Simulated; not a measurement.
# CH4OSiTe: results and run times by method

CH4OSiTe (SMILES C[Te]#[Si]O) has 8 atoms, and is taken here as neutral and with spin multiplicity 1. A run at the CCSD(T)/def2-SVP level (92 basis functions) needed 6.9 s, on 1 thread of an Intel Xeon 6975P-C (Granite Rapids). Every run below took under ten seconds.

Neighbour distances include: Si–Te 2.58 Å, C–Te 2.19 Å, Si–O 1.69 Å, O–H 0.98 Å. Single points, computed with an electronic-structure code. Settings: core potential. Each one ran with 1 thread of an Intel Xeon 6975P-C (Granite Rapids).
- MP2 (def2-TZVPP, 210 functions; 11 frozen orbitals): 5.7 s; energy −672.07065 hartree, correlation energy −0.99052 hartree
- CCSD(T) (def2-SVP, 92 functions; 11 frozen orbitals): 6.9 s; energy −671.41648 hartree, correlation energy −0.59497 hartree

No cost ratio is given, since the runs differ in settings.

Another geometry was used too. Neighbour distances include: Si–Te 2.55 Å, C–Te 2.15 Å, Si–O 1.62 Å, O–H 0.96 Å. Single point, run with an electronic-structure code. Settings: def2-SVP (92 functions); no search from other starts; core potential. r²SCAN-D4 took 1.2 s on 1 thread of an Intel Xeon 6975P-C (Granite Rapids). Result: energy −673.10538 hartree.

The CCSD(T)/def2-SVP run was launched with `dft run input.yaml --threads 1 --pin off --max-ram 2610MiB --events-out events.jsonl --progress --plain --runs-dir runs`.

Times are wall-clock times, each measured once on a shared host, where other jobs can slow it. The times of the program are those of a development build of December 2026. Unless noted, its times include a search for a lower state from other starts. The results hold for the settings shown, and need not be converged.
